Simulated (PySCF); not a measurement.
C4H9O at 3 levels of theory: results, times and hardware

C4H9O (SMILES C[CH-]CCO) has 14 atoms, and is taken here with a charge of −1 and with spin multiplicity 1. A run at the PBE0-D3(BJ)/ma-def2-TZVP level (229 basis functions) needed 18 s in PySCF, on 1 thread of an Arm Neoverse N1. Every run below took under a minute.

Neighbour distances: C–O 1.43 Å, C–C 1.50 to 1.54 Å, O–H 0.96 Å, C–H 1.10 to 1.14 Å. Single points, run with PySCF 2.14.0 (with in-house routines). Settings: ma-def2-TZVP (229 functions); density fitting. Each one ran with 1 thread of an Arm Neoverse N1.

Method       Energy (hartree)  HOMO–LUMO gap (eV)  Wall time
PBE-D3(BJ)   −232.79445        0.55                40 s
LC-ωPBE      −232.93980        5.24                45 s
PBE0-D3(BJ)  −232.81367        1.84                18 s

At the same numerical settings on the same kind of machine, PBE0-D3(BJ) took about 0.45 times as long as PBE-D3(BJ). A ratio under one can come from fewer iterations or a quieter host. The highest filled level lies above zero in at least one run, where the extra charge is then held only by the finite basis.

Times are wall-clock times, each measured once on a host shared with other jobs, which makes it rough. Results belong to these settings; their convergence is not shown here.
